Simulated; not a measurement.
Timings for RhHgF6: PBE and r²SCAN

The system is a crystal of composition RhHgF6. A run at the r²SCAN level (8 atoms, 6×6×6 k mesh) needed 52 s, on 1 thread of an Intel Xeon 6975P-C (Granite Rapids). Every run below took under ten minutes.

Cell: 8 atoms, space group R-3, edges of 5.710 Å, angles of 53.2°, 13.84 Å³ per atom. Single points with forces, stress and populations, run with an electronic-structure code. Settings: spin-polarised.

Method  Basis        k mesh    Gap (eV)  Pressure (GPa)  Largest force (eV/Å)  Net moment (μB)  Wall time  Hardware
PBE     PAW, 420 eV  6×6×6     none      4.1             0.188                 1.00             42 s       1 thread, Arm Neoverse V2
r²SCAN  PAW, 500 eV  6×6×6     0.26      −0.3            0.073                 1.00             52 s       1 thread, Intel Xeon 6975P-C (Granite Rapids)
r²SCAN  PAW, 500 eV  12×12×12  0.26      −0.3            0.073                 1.00             5.2 min    1 thread, Intel Xeon 6975P-C (Granite Rapids)

No ratio to PBE is drawn for r²SCAN (6×6×6 mesh) or r²SCAN (12×12×12 mesh), since the runs differ in hardware and settings.

The r²SCAN (6×6×6 mesh) run was launched with:
    dft run input.yaml --threads 1 --pin off --max-ram 2560MiB --backend cpu --events-out ev --progress --plain --runs-dir out

Each time is the wall time of a single run on a host shared with other jobs, which makes it rough. The program was a development build of December 2026, and later builds may differ in speed. With spin, its times can include a search for a lower state. Gaps are read on the k mesh, which can miss the band edges. Some runs may not have reached the lowest state. Results belong to these settings; their convergence is not shown here.
